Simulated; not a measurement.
Timings for Cu5Te4: PBE and PBE0

Cu5Te4 has 9 atoms, and is taken here as neutral and with spin multiplicity 2. A run at the PBE0-D4/def2-SVP level (259 basis functions) took 3.0 min, on 4 threads of an Arm Neoverse V1. Every run below took under five minutes.

Neighbour distances: Te–Te 2.95 Å, Cu–Te 2.53 to 2.55 Å, Cu–Cu 2.44 to 2.59 Å. Single points, run with an electronic-structure code. Settings: def2-SVP (259 functions); unrestricted; no search from other starts; core potential. Hardware for each run: 4 threads of an Arm Neoverse V1.

Method   Energy (hartree)  Wall time  Notes
PBE-D4   −9272.76000       34 s       started from an earlier run
PBE0-D4  −9272.80913       3.0 min

No ratio is drawn from the two times, since the runs differ in settings.

The PBE0-D4 run was launched with:
    dft run in.yaml --threads 4 --pin off --events-out ev --progress --plain --max-ram 6963MiB

Each time is the wall time of a single run on a host shared with other jobs, which makes it rough. The program was a development build of December 2026, and later builds may differ in speed. Results belong to these settings; their convergence is not shown here.
